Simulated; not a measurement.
# The cost of calculations on MoCuSe2

The system is a crystal of composition MoCuSe2. A run at the r²SCAN+U level (4 atoms, 6×6×6 k mesh) needed 26 s, on 4 threads of an Arm Neoverse N1. Every run below took under a minute.

Cell: 4 atoms, space group R-3m, edges of 7.291 Å, angles of 30.4°, 22.04 Å³ per atom. Single points with forces, stress and populations, computed with an electronic-structure code. Settings: a 6×6×6 k mesh; spin-polarised.
- PBE+U (plane waves to 420 eV with PAW; U = 4 eV on Mo): 4.0 s on 2 threads of an AMD EPYC 9R45 (Zen 5); gap 0.68 eV, pressure 1.3 GPa, largest force 1.734 eV/Å, net moment 3.00 μB
- r²SCAN+U (plane waves to 500 eV with PAW; U = 3 eV on Mo): 26 s on 4 threads of an Arm Neoverse N1; gap 1.08 eV, pressure −0.1 GPa, largest force 1.762 eV/Å, net moment 3.00 μB

No ratio is drawn from the two times, since the runs differ in hardware and settings. The forces show that the atoms are well away from equilibrium.

The r²SCAN+U run was launched with `dft run input.yaml --threads 4 --pin off --max-ram 6144MiB --backend cpu --events-out ev --progress --plain --runs-dir out`.

Each time is the wall time of a single run on a host shared with other jobs, which makes it rough. The program was a development build of December 2026, and later builds may differ in speed. Gaps are read on the k mesh, which can miss the band edges. Results belong to these settings; their convergence is not shown here.
